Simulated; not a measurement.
# CFLiO2: results and run times by method

CFLiO2 (SMILES O=C=[O+][Li-][F]) has 5 atoms, and is taken here as neutral and with spin multiplicity 3, which need not be its ground state. A run at the PBE0/def2-TZVPD level (174 basis functions) took 1.8 min, on 1 thread of an Arm Neoverse V1. Every run below took under five minutes.

Neighbour distances: C–O 1.17 to 1.18 Å, Li–F 1.55 Å, Li–O 1.96 Å. Single point, computed with an electronic-structure code. Settings: def2-TZVPD (174 functions); unrestricted. PBE0 took 1.8 min on 1 thread of an Arm Neoverse V1. Result: energy −295.57874 hartree.

Another geometry was used too. Neighbour distances: C–O 1.14 to 1.15 Å, Li–F 1.53 Å, Li–O 1.92 Å. Single point, run with an electronic-structure code. Settings: def2-SVP (65 functions); unrestricted; no search from other starts. r²SCAN-D4 took 26 s on 1 thread of an Arm Neoverse V1. Result: energy −295.39342 hartree.

The PBE0/def2-TZVPD run was launched with `dft run input.yaml --threads 1 --pin off --max-ram 2610MiB --events-out events.jsonl --progress --plain --runs-dir runs`.

Each time is the wall time of a single run on a shared host, where other jobs can slow it. The times of the program are those of a development build of December 2026. Unless noted, its times include a search for a lower state from other starts. Results belong to these settings; their convergence is not shown here.
